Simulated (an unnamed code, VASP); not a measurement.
# CaAuP: r²SCAN and HSE06

The system is a crystal of composition CaAuP. A run at the HSE06 level (6 atoms, 3×3×2 k mesh) finished in 27 min in VASP, with 1 MPI rank on an Intel Xeon Platinum 8559C (Emerald Rapids).

Starting cell: 6 atoms, space group P6_3/mmc, edges of 4.288, 4.288 and 7.950 Å, angles of 90°, 90° and 120°, 21.10 Å³ per atom. Relaxation of cell and atoms, run with the unnamed code. Further output: fields on a grid. Settings: plane waves to 500 eV with PAW; a 5×5×3 k mesh; no spin polarisation; r²SCAN. Result: relaxed volume 20.82 Å³/atom, gap 0.19 eV.

Another cell: 6 atoms, space group P6_3/mmc, edges of 4.210, 4.210 and 7.805 Å, angles of 90°, 90° and 120°, 19.96 Å³ per atom. Single point with forces and stress, run with VASP 6.6.1. Settings: plane waves to 400 eV with PAW (Au, Ca_sv, P); a 3×3×2 k mesh; no spin polarisation. HSE06 took 27 min with 1 MPI rank on an Intel Xeon Platinum 8559C (Emerald Rapids). Result: gap 0.05 eV, pressure 3.8 GPa.

The time of HSE06 includes a first step with PBE, which took 22 s.

Each step of the HSE06 run was launched with `mpirun -np 1 vasp_std > vasp.out`.

Times are wall-clock times, each measured once on a shared host, where other jobs can slow it. The unnamed code was a development build of December 2026. Gaps are read on the k mesh, which can miss the band edges. Results belong to these settings; their convergence is not shown here.
